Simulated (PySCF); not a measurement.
# The cost of calculations on C3H8BO2

C3H8BO2 (SMILES O[BH-](O)C1CC1) has 14 atoms, and is taken here with a charge of −1 and with spin multiplicity 1. A run at the ωB97X-D3(BJ)/ma-def2-SVP level (148 basis functions) finished in 3.9 s in PySCF, on 1 thread of an AMD EPYC 9R45 (Zen 5).

Neighbour distances include: B–O 1.47 to 1.50 Å, C–C 1.50 Å, B–C 1.63 Å, O–H 0.96 Å. Single points, run with PySCF 2.14.0 (with in-house routines). Settings: density fitting. Each run used 1 thread of an AMD EPYC 9R45 (Zen 5).

| Method | Basis | Energy (hartree) | HOMO–LUMO gap (eV) | Wall time |
| --- | --- | --- | --- | --- |
| LDA | pcseg-1 (124 functions) | −291.98666 | 4.43 | 5.2 s |
| BLYP-D3(BJ) | cc-pVDZ (124 functions) | −294.39578 | 4.58 | 6.3 s |
| ωB97X-D3(BJ) | ma-def2-SVP (148 functions) | −294.42740 | 8.52 | 3.9 s |

No ratio to LDA/pcseg-1 is drawn for ωB97X-D3(BJ)/ma-def2-SVP, since the runs differ in settings. The highest filled level lies above zero in at least one run, where the extra charge is then held only by the finite basis.

Times are wall-clock times, each measured once on a host shared with other jobs, which makes it rough. The results hold for the settings shown, and need not be converged.
